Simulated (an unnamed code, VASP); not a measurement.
# How long does HSE06 take for Ga16As15N?

The system is a supercell of composition Ga16As15N. A run at the HSE06 level (32 atoms, 1×1×1 shifted k mesh) took 17 s in the unnamed code, on one NVIDIA H100 GPU and 2 threads of an AMD EPYC 7R13 (Zen 3), building on an earlier run.

Cell: 32 atoms, edges of 9.812 Å, angles of 109.5°, 22.72 Å³ per atom. Single points with forces, run with the unnamed code. Settings: a 1×1×1 shifted k mesh; no spin polarisation. Each one ran with one NVIDIA H100 GPU and 2 threads of an AMD EPYC 7R13 (Zen 3).

| Method | Basis | Gap (eV) | Largest force (eV/Å) | Wall time | Notes |
| --- | --- | --- | --- | --- | --- |
| LDA | PAW (an earlier set), 420 eV | 1.02 | 0.067 | 2.2 s |  |
| PBE | PAW (an earlier set), 550 eV | 1.13 | 0.005 | 2.3 s |  |
| r²SCAN | PAW (an earlier set), 500 eV | 1.43 | 0.056 | 2.4 s |  |
| HSE06 | PAW (an earlier set), 420 eV | 1.93 | 0.048 | 17 s | started from an earlier run; also populations and analysis of states |

No ratio to PBE is drawn for r²SCAN or HSE06, since the runs differ in settings. The gap is 0.91 eV wider with HSE06 than with LDA. At one k point in this cell, the results of HSE06 may be off.

The cell is the same as above. Single points with forces and stress, run with VASP 6.6.1. Settings: a 1×1×1 shifted k mesh; no spin polarisation; symmetry off. Each run used 1 MPI rank on an AMD EPYC (Zen 5).

| Method | Basis | Gap (eV) | Pressure (GPa) | Largest force (eV/Å) | Notes |
| --- | --- | --- | --- | --- | --- |
| PBE | PAW (As, Ga_d, N), 520 eV | 1.12 | 0.6 | 0.010 |  |
| r²SCAN | PAW (As, Ga_d, N), 580 eV | 1.42 | −2.4 | 0.054 | also fields on a grid |
| HSE06 | PAW (As, Ga_d, N), 520 eV | 1.96 | −2.4 | 0.044 | PRECFOCK = Fast |

The gap is 0.84 eV wider with HSE06 than with PBE.

Each step of the HSE06 (VASP) run was launched with `mpirun -np 1 vasp_std > vasp.out`.

Each time is the wall time of a single run on a host shared with other jobs, which makes it rough. Other jobs may have used the GPU too. The unnamed code was a development build of December 2026, and later builds may differ in speed. Gaps lie between the cell's highest filled and lowest empty level on the k mesh. The 1×1×1 mesh is coarse, and a denser one would cost more. Results belong to these settings; their convergence is not shown here.
